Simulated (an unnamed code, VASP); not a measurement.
# The cost of calculations on PrSe

The system is a crystal of composition PrSe. A run at the r²SCAN level (2 atoms, 5×5×5 k mesh) finished in 6.2 min in VASP, with 1 MPI rank on an Intel Xeon Platinum 8488C (Sapphire Rapids).

Starting cell: 2 atoms, space group Fm-3m, edges of 4.265 Å, angles of 60°, 27.42 Å³ per atom. Relaxation of cell and atoms, computed with the unnamed code. Settings: plane waves to 660 eV with PAW (another set); a 16×16×16 k mesh; no spin polarisation; PBE. Result: relaxed volume 27.35 Å³/atom, no gap.

Another cell: 2 atoms, space group Fm-3m, edges of 4.137 Å, angles of 60°, 25.04 Å³ per atom. Single point, computed with VASP 6.6.1. Settings: plane waves to 800 eV with PAW (Pr, Se); a 5×5×5 k mesh; no spin polarisation; symmetry off. r²SCAN took 6.2 min with 1 MPI rank on an Intel Xeon Platinum 8488C (Sapphire Rapids). Result: no gap, pressure 2.2 GPa.

The time of r²SCAN includes a first step with PBE, which took 1.7 min.

Each step of the r²SCAN run was launched with `mpirun -np 1 vasp_std > vasp.out`.

Each time is the wall time of a single run on a host shared with other jobs, which makes it rough. The unnamed code was a development build of December 2026. The results hold for the settings shown, and need not be converged.
